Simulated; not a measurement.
# The cost of calculations on C2H4N

C2H4N has 7 atoms, and is taken here with a charge of −1 and with spin multiplicity 1. A run at the CCSD(T)/def2-TZVPPD level (179 basis functions) needed 46 s, on 2 threads of an Arm Neoverse V1. Every run below took under a minute.

Neighbour distances: C–N 1.26 to 1.48 Å, N–H 1.08 Å, C–H 1.09 to 1.10 Å. Single points, run with an electronic-structure code. Settings: def2-TZVPPD (179 functions). Each run used 2 threads of an Arm Neoverse V1.
- PBE-D4: 2.5 s; energy −133.11590 hartree
- r²SCAN-D4: 4.8 s; energy −133.19390 hartree
- B3LYP-D4: 2.4 s; energy −133.29325 hartree
- PBE0-D4: 3.0 s; energy −133.11242 hartree, HOMO–LUMO gap 2.37 eV
- ωB97M-V: 8.5 s; energy −133.20837 hartree
- CCSD(T) (3 frozen orbitals): 46 s; energy −132.99354 hartree, correlation energy −0.61669 hartree

At the same numerical settings on the same kind of machine, r²SCAN-D4 took about 1.9 times as long as PBE-D4, ωB97M-V about 3.5 times and CCSD(T) about 19 times. The highest filled level lies above zero in at least one run, where the extra charge is then held only by the finite basis.

The CCSD(T) run was launched with `dft run in.yaml --threads 2 --pin off --events-out ev --progress --plain --max-ram 4352MiB`.

Each time is the wall time of a single run on a host shared with other jobs, which makes it rough. The program was a development build of December 2026, and later builds may differ in speed. Unless noted, its times include a search for a lower state from other starts. Results belong to these settings; their convergence is not shown here.
